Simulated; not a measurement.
The cost of calculations on Li31ScF32

The system is a supercell of composition Li31ScF32. A run at the HSE06 level (64 atoms, 1×1×1 shifted k mesh) needed 93 s, on 7 threads of an Arm Neoverse V2. Every run below took under five minutes.

Cell: 64 atoms, edges of 8.015 Å, angles of 90°, 8.05 Å³ per atom. Single point with forces, populations and analysis of states, computed with an electronic-structure code. Settings: plane waves to 420 eV with PAW; a 1×1×1 shifted k mesh; no spin polarisation; symmetry off. HSE06 took 93 s on 7 threads of an Arm Neoverse V2. Result: gap 2.21 eV, largest force 0.259 eV/Å.

Starting cell: 64 atoms, edges of 8.015 Å, angles of 90°, 8.05 Å³ per atom. Its atoms' positions may differ from those above. Relaxation of the atoms, computed with an electronic-structure code. Further output: populations. Settings: plane waves to 420 eV with PAW; a 1×1×1 shifted k mesh; no spin polarisation; symmetry off. PBEsol took 70 s on 7 threads of an Arm Neoverse V2. Result: gap 0.56 eV.

The HSE06 run was launched with:
    dft run in.yaml --threads 7 --pin off --max-ram 13300MiB --runs-dir r --events-out ev --progress --plain

Each time is the wall time of a single run on a shared host, where other jobs can slow it. The program was a development build of December 2026, and later builds may differ in speed. Gaps lie between the cell's highest filled and lowest empty level on the k mesh. The 1×1×1 mesh is coarse, and a denser one would cost more. Results belong to these settings; their convergence is not shown here.
